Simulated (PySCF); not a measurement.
# CH2Cl2F3Si at 4 levels of theory: results, times and hardware

CH2Cl2F3Si has 9 atoms, and is taken here as neutral and with spin multiplicity 2. A run at the MP2/def2-TZVPP level (278 basis functions) needed 3.9 min in PySCF, on 2 threads of an Intel Xeon Platinum 8259CL (Cascade Lake). Every run below took under five minutes.

Neighbour distances: Si–Cl 2.04 Å, C–F 1.32 Å, Si–H 1.48 to 1.60 Å. No bond of normal length joins SiH2Cl2 and CF3, which come within 1.62 Å. The geometry comes from a search for a transition state. Single points, computed with PySCF 2.14.0. Settings: def2-TZVPP (278 functions); unrestricted; density fitting. Hardware for each run: 2 threads of an Intel Xeon Platinum 8259CL (Cascade Lake).

| Method | Energy (hartree) | Correlation energy (hartree) | Dipole (D) | Wall time | Notes |
| --- | --- | --- | --- | --- | --- |
| PBE-D4 | −1548.10135 | – | 0.82 | 47 s |  |
| SVWN5 | −1542.59686 | – | 0.89 | 33 s |  |
| ωB97M-V | −1548.78715 | – | 0.93 | 3.9 min |  |
| MP2 | −1546.87833 | −1.38622 | – | 3.9 min | 19 frozen orbitals |

At the same numerical settings on the same kind of machine, ωB97M-V took about 5.0 times as long as PBE-D4, and MP2 about 4.9 times.

The MP2 run was launched with `python input.py`.

Each time is the wall time of a single run on a host shared with other jobs, which makes it rough. Results belong to these settings; their convergence is not shown here.
